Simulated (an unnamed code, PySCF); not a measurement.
# Timings for C2H4O2: PBE, CCSD(T) and more

C2H4O2 has 8 atoms, and is taken here as neutral and with spin multiplicity 1. A run at the CCSD(T)/def2-TZVPP level (180 basis functions) needed 19 s in the unnamed code, on 4 threads of an Intel Xeon Platinum 8259CL (Cascade Lake).

Neighbour distances: C–O 1.20 to 1.35 Å, C–C 1.50 Å, O–H 0.97 Å, C–H 1.09 Å. The geometry need not be a minimum. Single points, run with the unnamed code. Each one ran with 4 threads of an Intel Xeon Platinum 8259CL (Cascade Lake).

| Method | Basis | Energy (hartree) | Correlation energy (hartree) | HOMO–LUMO gap (eV) | Wall time | Notes |
| --- | --- | --- | --- | --- | --- | --- |
| LDA | def2-TZVPP (180 functions) | −227.38799 | – | – | 1.1 s |  |
| PBE-D4 | def2-TZVPP (180 functions) | −228.93314 | – | – | 1.5 s |  |
| B97M-V | def2-TZVPP (180 functions) | −229.14294 | – | – | 3.9 s |  |
| r²SCAN-D4 | def2-TZVPP (180 functions) | −229.06897 | – | – | 2.4 s |  |
| B3LYP-D4 | def2-TZVPP (180 functions) | −229.19806 | – | – | 1.6 s |  |
| PBE0-D4 | def2-TZVPP (180 functions) | −228.93656 | – | 8.38 | 1.6 s |  |
| ωB97M-V | def2-TZVPP (180 functions) | −229.10750 | – | – | 4.5 s |  |
| PBE-QIDH | def2-TZVPP (180 functions) | −228.89911 | – | – | 2.5 s | 4 frozen orbitals |
| MP2 | def2-QZVPP (348 functions) | −228.78063 | −0.85690 | – | 8.5 s | 4 frozen orbitals |
| RPA@PBE | def2-TZVPP (180 functions) | −229.11325 | −1.24722 | – | 2.4 s | 4 frozen orbitals |
| CCSD(T) | def2-TZVPP (180 functions) | −228.75978 | −0.84652 | – | 19 s | 4 frozen orbitals |

On like hardware and at like settings, PBE-QIDH/def2-TZVPP took about 1.7 times as long as PBE-D4/def2-TZVPP, RPA@PBE/def2-TZVPP about 1.6 times and CCSD(T)/def2-TZVPP about 12 times. No ratio to PBE-D4/def2-TZVPP is drawn for MP2/def2-QZVPP, since the runs differ in settings.

Another geometry was used too. Neighbour distances: C–O 1.34 to 1.35 Å, C–C 1.33 Å, O–H 0.96 Å, C–H 1.08 Å. Single points, computed with PySCF 2.14.0. Each run used 1 thread of an Intel Xeon at 2.7 GHz.

| Method | Basis | Energy (hartree) | Correlation energy (hartree) | HOMO–LUMO gap (eV) | Dipole (D) | Notes |
| --- | --- | --- | --- | --- | --- | --- |
| SVWN5 | 6-311+G** (112 functions) | −227.32773 | – | 4.61 | 1.90 | also forces |
| HF | 6-311G** (96 functions) | −227.82798 | – | 12.79 | 1.98 | also forces |
| CAM-B3LYP | 6-311G** (96 functions) | −229.01571 | – | 9.26 | 1.94 | also forces |
| MP2 | 3-21G (44 functions) | −226.89677 | −0.40688 | – | – | 4 frozen orbitals; also forces |
| CCSD | 6-31+G* (80 functions) | −228.39591 | −0.63473 | – | – | 4 frozen orbitals |

Neighbour distances at the start: C–O 1.35 to 1.37 Å, C–C 1.35 Å, O–H 0.97 to 0.98 Å, C–H 1.10 Å. Geometry optimisations, computed with the unnamed code.

| Method | Basis | Energy (hartree) | Dipole (D) | Wall time | Hardware |
| --- | --- | --- | --- | --- | --- |
| PBE-D4 | def2-SVP (76 functions) | −228.61743 | 1.97 | 4.2 s | 2 threads, Intel Xeon Platinum 8259CL (Cascade Lake) |
| r²SCAN-D4 | def2-TZVPP (180 functions) | −229.02545 | 1.82 | 18 s | 4 threads, Arm Neoverse V1 |
| B3LYP-D4 | def2-TZVPP (180 functions) | −229.15502 | 1.79 | 11 s | 4 threads, Arm Neoverse V1 |

No ratio to PBE-D4/def2-SVP is drawn for r²SCAN-D4/def2-TZVPP or B3LYP-D4/def2-TZVPP, since the runs differ in hardware and settings.

The CCSD(T)/def2-TZVPP run was launched with `dft run in.yaml --threads 4 --pin off --events-out ev --progress --plain --max-ram 9574MiB`.

Times are wall-clock times, each measured once on a shared host, where other jobs can slow it. The unnamed code was a development build of December 2026, and later builds may differ in speed. Unless noted, its times include a search for a lower state from other starts. Results belong to these settings; their convergence is not shown here.
